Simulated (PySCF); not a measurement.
How long does PBE0 take for C4H3ClN?

C4H3ClN (SMILES Clc1cc[n-]c1) has 9 atoms, and is taken here with a charge of −1 and with spin multiplicity 1. An NMR calculation at the PBE0/cc-pVDZ level (103 basis functions) finished in 3.1 s in PySCF, on 1 thread of an AMD EPYC 9R45 (Zen 5). Every run below took under ten seconds.

Neighbour distances: C–Cl 1.75 Å, C–N 1.35 Å, C–C 1.38 to 1.40 Å, C–H 1.08 Å. NMR calculations, run with PySCF 2.14.0 (with in-house routines). Settings: density fitting. Each one ran with 1 thread of an AMD EPYC 9R45 (Zen 5).

Method  Basis                    Mean C shielding (ppm)  Mean H shielding (ppm)  HOMO–LUMO gap (eV)  Wall time
BP86    STO-3G (37 functions)    140.4                   28.78                   6.14                1.9 s
PBE0    cc-pVDZ (103 functions)  89.1                    25.86                   6.86                3.1 s

No ratio is drawn from the two times, since the runs differ in settings.

Times are wall-clock times, each measured once on a host shared with other jobs, which makes it rough. Results belong to these settings; their convergence is not shown here.
